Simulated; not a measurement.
# C3H8OSi at 3 levels of theory: results, times and hardware

C3H8OSi has 13 atoms, and is taken here with a charge of +1 and with spin multiplicity 2. A run at the B3LYP-D3(BJ)/def2-SVP level (114 basis functions) finished in 6.0 s, on 4 threads of an Arm Neoverse N1.

Neighbour distances: Si–O 1.66 Å, Si–C 1.81 to 1.85 Å, C–O 1.48 Å, C–H 1.09 Å. Single points, computed with an electronic-structure code. Each one ran with 4 threads of an Arm Neoverse N1.
- SVWN5 (x2c-TZVPPall, 278 functions; restricted open-shell; also forces): 40 s; energy −481.48641 hartree
- B3LYP-D3(BJ) (def2-SVP, 114 functions; unrestricted): 6.0 s; energy −483.30892 hartree
- B97 (6-31G*, 90 functions; unrestricted): 18 s; energy −483.39398 hartree

No ratio to SVWN5/x2c-TZVPPall is drawn for B3LYP-D3(BJ)/def2-SVP or B97/6-31G*, since the runs differ in settings.

The B3LYP-D3(BJ)/def2-SVP run was launched with `dft run in.yaml --threads 4 --pin off --events-out ev --progress --plain --max-ram 10444MiB`.

Each time is the wall time of a single run on a host shared with other jobs, which makes it rough. The program was a development build of December 2026, and later builds may differ in speed. Unless noted, its times include a search for a lower state from other starts. The results hold for the settings shown, and need not be converged.
